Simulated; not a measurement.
# Timings for C2H5S: PBE, CCSD(T) and more

C2H5S has 8 atoms, and is taken here with a charge of +1 and with spin multiplicity 1. A run at the CCSD(T)/def2-TZVPP level (174 basis functions) needed 27 s, on 2 threads of an Arm Neoverse V2. Every run below took under a minute.

Neighbour distances: C–S 1.58 to 1.77 Å, S–H 1.38 Å, C–H 1.09 to 1.10 Å. Single points, computed with an electronic-structure code. Settings: def2-TZVPP (174 functions). Each run used 2 threads of an Arm Neoverse V2.

| Method | Energy (hartree) | Correlation energy (hartree) | HOMO–LUMO gap (eV) | Wall time | Notes |
| --- | --- | --- | --- | --- | --- |
| PBE-D4 | −476.74858 | – | – | 1.6 s |  |
| r²SCAN-D4 | −476.94757 | – | – | 3.2 s |  |
| B3LYP-D4 | −477.05111 | – | – | 2.1 s |  |
| PBE0-D4 | −476.78635 | – | 5.06 | 2.2 s |  |
| ωB97M-V | −476.94902 | – | – | 7.0 s |  |
| CCSD(T) | −476.37038 | −0.56441 | – | 27 s | 7 frozen orbitals |

On like hardware and at like settings, r²SCAN-D4 took about 2.1 times as long as PBE-D4, ωB97M-V about 4.5 times and CCSD(T) about 17 times.

The CCSD(T) run was launched with `dft run in.yaml --threads 2 --pin off --events-out ev --progress --plain --max-ram 4352MiB`.

Times are wall-clock times, each measured once on a host shared with other jobs, which makes it rough. The times of the program are those of a development build of December 2026. Unless noted, its times include a search for a lower state from other starts. Results belong to these settings; their convergence is not shown here.
